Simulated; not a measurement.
# Timings for In15O23Cl: PBE, HSE06 and more

The system is a supercell of composition In15O23Cl with a charge of −1 per cell. A run at the HSE06 level (39 atoms, 1×1×1 shifted k mesh) finished in 12 min, on 8 threads of an Intel Xeon Platinum 8259CL (Cascade Lake), building on an earlier run.

Cell: 39 atoms, edges of 8.910 Å, angles of 109.5°, 13.96 Å³ per atom. Single points with forces, run with an electronic-structure code. Settings: a 1×1×1 shifted k mesh; spin-polarised; total moment held. Each run used 8 threads of an Intel Xeon Platinum 8259CL (Cascade Lake).
- LDA (plane waves to 420 eV with PAW (an earlier set)): 11 s; gap 0.05 eV, largest force 0.356 eV/Å, net moment 1.00 μB
- PBE (plane waves to 550 eV with PAW (an earlier set)): 18 s; gap 0.05 eV, largest force 0.019 eV/Å, net moment 1.00 μB
- r²SCAN (plane waves to 500 eV with PAW (an earlier set)): 24 s; gap 0.07 eV, largest force 0.205 eV/Å, net moment 1.00 μB
- HSE06 (plane waves to 420 eV with PAW (an earlier set); started from an earlier run; also populations, field gradients and analysis of states): 12 min; gap 0.41 eV, largest force 1.617 eV/Å, net moment 1.00 μB

No ratio to PBE is drawn for r²SCAN or HSE06, since the runs differ in settings. From LDA to HSE06 the gap goes from 0.05 to 0.41 eV. At one k point in this cell, the results of HSE06 may be off.

The HSE06 run was launched with `dft run input.yaml --threads 8 --pin off --max-ram 18841MiB --backend cpu --events-out ev --progress --plain --runs-dir out`.

Each time is the wall time of a single run on a shared host, where other jobs can slow it. The program was a development build of December 2026, and later builds may differ in speed. With spin, its times can include a search for a lower state. Gaps lie between the cell's highest filled and lowest empty level on the k mesh. The 1×1×1 mesh is coarse, and a denser one would cost more. Results belong to these settings; their convergence is not shown here.
